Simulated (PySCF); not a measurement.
# C5H10O2 at 2 levels of theory: results, times and hardware

C5H10O2 (SMILES CC1COCCO1) has 17 atoms, and is taken here as neutral and with spin multiplicity 1. An NMR calculation at the WP04/pcSseg-1 level (169 basis functions) took 38 s in PySCF, on 1 thread of an AMD EPYC.

Neighbour distances: C–O 1.40 to 1.42 Å, C–C 1.52 to 1.53 Å, C–H 1.10 to 1.11 Å. NMR calculations, run with PySCF 2.14.0 (with in-house routines). Settings: pcSseg-1 (169 functions); density fitting. Hardware for each run: 1 thread of an AMD EPYC.

| Method | Mean C shielding (ppm) | Mean H shielding (ppm) | HOMO–LUMO gap (eV) | Wall time | Notes |
| --- | --- | --- | --- | --- | --- |
| BP86 | 120.3 | 28.32 | 6.16 | 65 s |  |
| WP04 | 113.7 | 28.74 | 8.13 | 38 s | continuum solvent, chloroform |

No cost ratio is given, since the runs differ in settings.

Each time is the wall time of a single run on a shared host, where other jobs can slow it. Results belong to these settings; their convergence is not shown here.
